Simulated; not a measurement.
# How long does r²SCAN take for CH3Si3?

CH3Si3 (SMILES [Si]=[Si]=[C-][SiH3]) has 7 atoms, and is taken here with a charge of −1 and with spin multiplicity 3, which need not be its ground state. A run at the r²SCAN-D4/def2-SVPD level (116 basis functions) took 8.1 s, on 2 threads of an Arm Neoverse N1. Every run below took under ten seconds.

Neighbour distances: Si–Si 2.16 Å, Si–C 1.73 to 1.79 Å, Si–H 1.53 to 1.54 Å. Single points, run with an electronic-structure code. Settings: unrestricted. Hardware for each run: 2 threads of an Arm Neoverse N1.
- r²SCAN-D4 (def2-SVPD, 116 functions; no search from other starts): 8.1 s; energy −907.89974 hartree
- HF (STO-3G, 35 functions): 0.84 s; energy −895.57932 hartree

No cost ratio is given, since the runs differ in settings. ⟨S²⟩ of the unrestricted determinant reaches 3.02, against 2.00 for a pure spin state.

The r²SCAN-D4/def2-SVPD run was launched with `dft run input.yaml --threads 2 --pin off --max-ram 4350MiB --events-out events.jsonl --progress --plain --runs-dir runs`.

Times are wall-clock times, each measured once on a shared host, where other jobs can slow it. The program was a development build of December 2026, and later builds may differ in speed. Unless noted, its times include a search for a lower state from other starts. The results hold for the settings shown, and need not be converged.
